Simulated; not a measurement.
# Timings for Cu2S: PBE, CCSD(T) and more

Cu2S has 3 atoms, and is taken here with a charge of +1 and with spin multiplicity 4, which need not be its ground state. A run at the CCSD(T)/def2-TZVPP level (170 basis functions) needed 44 s, on 4 threads of an Arm Neoverse V1, building on an earlier run.

Neighbour distances: Cu–S 2.13 to 2.36 Å. Single points, run with an electronic-structure code. Settings: unrestricted; no search from other starts. Each run used 4 threads of an Arm Neoverse V1.

| Method | Basis | Energy (hartree) | Correlation energy (hartree) | Wall time | Notes |
| --- | --- | --- | --- | --- | --- |
| BLYP-D4 | def2-TZVP (127 functions) | −3679.13540 | – | 3.2 s | started from an earlier run |
| PBE-D4 | def2-TZVP (127 functions) | −3678.27194 | – | 2.7 s | started from an earlier run |
| B97M-V | def2-TZVP (127 functions) | −3678.13187 | – | 11 s | started from an earlier run |
| r²SCAN-D4 | def2-TZVP (127 functions) | −3678.86478 | – | 6.0 s | started from an earlier run |
| HF | STO-3G (45 functions) | −3634.06710 | – | 5.5 s |  |
| B3LYP-D4 | def2-TZVP (127 functions) | −3679.02881 | – | 4.5 s | started from an earlier run |
| HSE06-D4 | def2-TZVP (127 functions) | −3678.27203 | – | 4.6 s | started from an earlier run |
| ωB97M-V | def2-TZVP (127 functions) | −3678.69856 | – | 17 s | started from an earlier run |
| MP2 | def2-TZVP (127 functions) | −3676.05318 | −0.85396 | 2.6 s | 23 frozen orbitals; started from an earlier run |
| RPA@PBE | def2-TZVP (127 functions) | −3676.29955 | −1.35113 | 3.3 s | 23 frozen orbitals; started from an earlier run |
| CCSD(T) | def2-TZVPP (170 functions) | −3676.17776 | −0.97442 | 44 s | 23 frozen orbitals; started from an earlier run |

No ratio to PBE-D4/def2-TZVP is drawn for the higher levels, because of different settings or a start from an earlier run. ⟨S²⟩ of the unrestricted determinant reaches 4.91, against 3.75 for a pure spin state.

The CCSD(T)/def2-TZVPP run was launched with `dft run in.yaml --threads 4 --pin off --events-out ev --progress --plain --max-ram 3916MiB`.

Each time is the wall time of a single run on a host shared with other jobs, which makes it rough. The times of the program are those of a development build of December 2026. Results belong to these settings; their convergence is not shown here.
